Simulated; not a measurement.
# How long does r²SCAN take for Cs2PtBr6?

The system is a crystal of composition Cs2PtBr6. A relaxation of cell and atoms at the r²SCAN+rVV10 level (9 atoms, 4×4×4 k mesh) finished in 57 s, on 4 threads of an AMD EPYC (Zen 3). Every run below took under five minutes.

Starting cell: 9 atoms, space group Fm-3m, edges of 7.505 Å, angles of 60°, 33.21 Å³ per atom. Relaxation of cell and atoms, computed with an electronic-structure code. Settings: plane waves to 500 eV with PAW; a 4×4×4 k mesh; no spin polarisation. r²SCAN+rVV10 took 57 s on 4 threads of an AMD EPYC (Zen 3). Result: relaxed volume 33.00 Å³/atom, gap 1.45 eV.

Starting cell: 9 atoms, space group Fm-3m, edges of 7.648 Å, angles of 60°, 35.14 Å³ per atom. Relaxation of cell and atoms, run with an electronic-structure code. Settings: plane waves to 420 eV with PAW; a 6×6×6 k mesh; no spin polarisation. PBE took 67 s on 1 thread of an Arm Neoverse V2. Result: relaxed volume 37.40 Å³/atom, gap 1.43 eV.

The r²SCAN+rVV10 run was launched with `dft run input.yaml --threads 4 --pin off --max-ram 4608MiB --backend cpu --events-out ev --progress --plain --runs-dir out`.

Each time is the wall time of a single run on a host shared with other jobs, which makes it rough. The times of the program are those of a development build of December 2026. Gaps are read on the k mesh, which can miss the band edges. The results hold for the settings shown, and need not be converged.
